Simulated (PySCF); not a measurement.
Si3H3S2Cl5 at 2 levels of theory: results, times and hardware

Si3H3S2Cl5 (SMILES Cl[SiH](Cl)S[SiH](Cl)S[SiH](Cl)Cl) has 13 atoms, and is taken here as neutral and with spin multiplicity 1. A run at the PBE0/def2-SVP level (195 basis functions) needed 19 s in PySCF, on 1 thread of an Arm Neoverse V1. Every run below took under five minutes.

Neighbour distances: Si–Cl 1.99 to 2.01 Å, Si–S 2.14 to 2.17 Å, Si–H 1.45 Å. NMR calculation, run with PySCF 2.14.0 (with in-house routines). Settings: 6-31G* (186 functions); density fitting. ωB97X-D took 67 s on 1 thread of an Arm Neoverse V1. Result: mean H shielding 26.42 ppm, HOMO–LUMO gap 10.70 eV.

The geometry is the same as above. Single point, computed with PySCF 2.14.0 (with in-house routines). Settings: def2-SVP (195 functions); density fitting. PBE0 took 19 s on 1 thread of an Arm Neoverse V1. Result: energy −3965.39558 hartree, HOMO–LUMO gap 7.28 eV, dipole 0.43 D.

Times are wall-clock times, each measured once on a host shared with other jobs, which makes it rough. The results hold for the settings shown, and need not be converged.
